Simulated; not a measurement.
# Timings for CH5GaOTe: r²SCAN, CCSD(T) and more

CH5GaOTe (SMILES [CH3][Ga]([OH])[TeH]) has 9 atoms, and is taken here as neutral and with spin multiplicity 1. A run at the CCSD(T)/def2-SVP level (111 basis functions) took 16 s, on 2 threads of an Arm Neoverse V2.

Neighbour distances include: Ga–Te 2.54 Å, Ga–O 1.80 Å, Ga–C 1.98 Å, Te–H 1.67 Å. Single points, computed with an electronic-structure code. Settings: core potential. Each run used 2 threads of an Arm Neoverse V2.

| Method | Basis | Energy (hartree) | Correlation energy (hartree) | HOMO–LUMO gap (eV) | Dipole (D) | Wall time | Notes |
| --- | --- | --- | --- | --- | --- | --- | --- |
| PBE0 | def2-TZVPD (235 functions) | −2308.96792 | – | 5.76 | 2.66 | 9.9 s | also forces |
| MP2 | def2-TZVPP (230 functions) | −2307.13398 | −1.11661 | – | – | 5.7 s | 15 frozen orbitals |
| CCSD(T) | def2-SVP (111 functions) | −2306.33004 | −0.71472 | – | – | 16 s | 15 frozen orbitals |

No ratio to PBE0/def2-TZVPD is drawn for MP2/def2-TZVPP or CCSD(T)/def2-SVP, since the runs differ in settings.

Another geometry was used too. Neighbour distances include: Ga–Te 2.52 Å, Ga–O 1.74 Å, Ga–C 2.05 Å, Te–H 1.63 Å. Single point, run with an electronic-structure code. Settings: def2-SVP (111 functions); no search from other starts; core potential. r²SCAN-D4 took 1.9 s on 2 threads of an Arm Neoverse V2. Result: energy −2308.96934 hartree.

The CCSD(T)/def2-SVP run was launched with `dft run input.yaml --threads 2 --pin off --max-ram 4350MiB --events-out events.jsonl --progress --plain --runs-dir runs`.

Times are wall-clock times, each measured once on a shared host, where other jobs can slow it. The times of the program are those of a development build of December 2026. Unless noted, its times include a search for a lower state from other starts. Results belong to these settings; their convergence is not shown here.
